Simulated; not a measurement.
# Timings for CuInTe2: PBE, HSE06 and more

The system is a crystal of composition CuInTe2. A run at the HSE06 level (4 atoms, 6×6×4 k mesh) needed 6.0 min, on 2 threads of an Intel Xeon Platinum 8375C (Ice Lake). Every run below took under ten minutes.

Cell: 4 atoms, space group P3m1, edges of 4.384, 4.384 and 7.293 Å, angles of 90°, 90° and 120°, 30.35 Å³ per atom. Single points with forces, stress and bands on a path, run with an electronic-structure code. Settings: a 6×6×4 k mesh; no spin polarisation. Hardware for each run: 2 threads of an Intel Xeon Platinum 8375C (Ice Lake).

| Method | Basis | Gap (eV) | Pressure (GPa) | Largest force (eV/Å) | Wall time |
| --- | --- | --- | --- | --- | --- |
| LDA | PAW, 420 eV | none | −2.8 | 0.140 | 5.4 s |
| PBE | PAW, 420 eV | none | 1.4 | 0.178 | 12 s |
| r²SCAN | PAW, 500 eV | none | 0.0 | 0.004 | 13 s |
| HSE06 | PAW, 420 eV | none | 0.2 | 0.222 | 6.0 min |

On like hardware and at like settings, HSE06 took about 66 times as long as LDA. No ratio to LDA is drawn for r²SCAN, since the runs differ in settings.

The starting cell is the same as above. Relaxation of cell and atoms, run with an electronic-structure code. Further output: fields on a grid. Settings: plane waves to 420 eV with PAW; a 6×6×2 k mesh; no spin polarisation. HSE06 took 9.4 min on 2 threads of an Intel Xeon Platinum 8375C (Ice Lake). Result: relaxed volume 30.67 Å³/atom, no gap.

Starting cell: 4 atoms, space group P3m1, edges of 4.431, 4.431 and 7.352 Å, angles of 90°, 90° and 120°, 31.25 Å³ per atom. Relaxations of cell and atoms, computed with an electronic-structure code. Further output: fields on a grid. Settings: a 6×6×4 k mesh; no spin polarisation. Each run used 2 threads of an Intel Xeon Platinum 8375C (Ice Lake).

| Method | Basis | Relaxed volume (Å³/atom) | Gap (eV) | Wall time |
| --- | --- | --- | --- | --- |
| PBEsol | PAW, 420 eV | 29.46 | none | 36 s |
| r²SCAN | PAW, 500 eV | 30.35 | none | 69 s |

No ratio is drawn from the two times, since the runs differ in settings.

The HSE06 (single point) run was launched with `dft run input.yaml --threads 2 --pin off --max-ram 2211MiB --backend cpu --events-out ev --progress --plain --runs-dir out`.

Each time is the wall time of a single run on a shared host, where other jobs can slow it. The program was a development build of December 2026, and later builds may differ in speed. The results hold for the settings shown, and need not be converged.
